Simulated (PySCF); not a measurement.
# C4H4FN at 2 levels of theory: results, times and hardware

C4H4FN (SMILES FC=CC1C=N1) has 10 atoms, and is taken here as neutral and with spin multiplicity 1. An NMR calculation at the PBE0/pcSseg-1 level (122 basis functions) took 18 s in PySCF, on 1 thread of an Arm Neoverse N1. Every run below took under a minute.

Neighbour distances: C–F 1.35 Å, C–N 1.25 to 1.51 Å, C–C 1.32 to 1.47 Å, C–H 1.06 to 1.08 Å. NMR calculations with field gradients, run with PySCF 2.14.0 (with in-house routines). Settings: density fitting. Each run used 1 thread of an Arm Neoverse N1.
- PW91 (def2-TZVP, 210 functions; also a triplet excitation): 47 s; mean C shielding 64.8 ppm, mean H shielding 25.72 ppm, HOMO–LUMO gap 3.65 eV
- PBE0 (pcSseg-1, 122 functions; also fields on a grid): 18 s; mean C shielding 65.8 ppm, mean H shielding 25.62 ppm, HOMO–LUMO gap 6.02 eV

No cost ratio is given, since the runs differ in settings.

Times are wall-clock times, each measured once on a shared host, where other jobs can slow it. The results hold for the settings shown, and need not be converged.
